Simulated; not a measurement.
# The cost of calculations on ZrSi7

The system is a crystal of composition ZrSi7. A run at the r²SCAN level (16 atoms, 6×6×4 k mesh) finished in 5.3 min, on 1 thread of an AMD EPYC 9R45 (Zen 5).

Cell: 16 atoms, space group P2_1, edges of 5.101, 5.258 and 9.694 Å, angles of 90°, 99.6° and 90°, 16.02 Å³ per atom. Single points with forces and stress, computed with an electronic-structure code. Settings: no spin polarisation. Each run used 1 thread of an AMD EPYC 9R45 (Zen 5).

| Method | Basis | k mesh | Gap (eV) | Pressure (GPa) | Largest force (eV/Å) | Wall time | Notes |
| --- | --- | --- | --- | --- | --- | --- | --- |
| PBE | PAW, 420 eV | 4×4×2 | none | 0.0 | 0.099 | 8.7 s |  |
| r²SCAN | PAW, 500 eV | 6×6×4 | none | −1.1 | 0.257 | 5.3 min | also bands on a path, DOS, populations and fields on a grid |

No cost ratio is given, since the runs differ in settings.

The r²SCAN run was launched with `dft run input.yaml --threads 1 --pin off --max-ram 2560MiB --backend cpu --events-out ev --progress --plain --runs-dir out`.

Times are wall-clock times, each measured once on a shared host, where other jobs can slow it. The program was a development build of December 2026, and later builds may differ in speed. The results hold for the settings shown, and need not be converged.
